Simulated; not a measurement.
# Li2AuTl: results and run times by method

The system is a crystal of composition Li2AuTl. A relaxation of cell and atoms at the r²SCAN level (4 atoms, 12×12×12 k mesh) needed 19 s, on 1 thread of an Intel Xeon 6975P-C (Granite Rapids). Every run below took under a minute.

Starting cell: 4 atoms, space group Fm-3m, edges of 4.591 Å, angles of 60°, 17.11 Å³ per atom. Relaxations of cell and atoms, run with an electronic-structure code. Settings: a 12×12×12 k mesh; no spin polarisation.

| Method | Basis | Relaxed volume (Å³/atom) | Gap (eV) | Wall time | Hardware |
| --- | --- | --- | --- | --- | --- |
| PBE | PAW, 420 eV | 17.71 | none | 26 s | 1 thread, Arm Neoverse V2 |
| r²SCAN | PAW, 500 eV | 17.03 | none | 19 s | 1 thread, Intel Xeon 6975P-C (Granite Rapids) |

No ratio is drawn from the two times, since the runs differ in hardware and settings.

The r²SCAN run was launched with `dft run input.yaml --threads 1 --pin off --max-ram 2560MiB --backend cpu --events-out ev --progress --plain --runs-dir out`.

Each time is the wall time of a single run on a host shared with other jobs, which makes it rough. The program was a development build of December 2026, and later builds may differ in speed. Results belong to these settings; their convergence is not shown here.
